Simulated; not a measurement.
# C4H10SSi: results and run times by method

C4H10SSi (SMILES C=CC[SiH2]CS) has 16 atoms, and is taken here as neutral and with spin multiplicity 1. A run at the r²SCAN-D4/def2-SVP level (142 basis functions) finished in 1.9 s, on 2 threads of an Intel Xeon 6975P-C (Granite Rapids). Every run below took under ten seconds.

Neighbour distances include: C–S 1.83 Å, Si–C 1.91 to 1.92 Å, C–C 1.32 to 1.49 Å, S–H 1.33 Å. Single points, computed with an electronic-structure code. Each one ran with 2 threads of an Intel Xeon 6975P-C (Granite Rapids).
- r²SCAN-D4 (def2-SVP, 142 functions; no search from other starts): 1.9 s; energy −845.61914 hartree, HOMO–LUMO gap 4.67 eV
- HF (STO-3G, 48 functions): 0.24 s; energy −834.19697 hartree

No ratio is drawn from the two times, since the runs differ in settings.

The r²SCAN-D4/def2-SVP run was launched with `dft run input.yaml --threads 2 --pin off --max-ram 5220MiB --events-out events.jsonl --progress --plain --runs-dir runs`.

Each time is the wall time of a single run on a shared host, where other jobs can slow it. The program was a development build of December 2026, and later builds may differ in speed. Unless noted, its times include a search for a lower state from other starts. The results hold for the settings shown, and need not be converged.
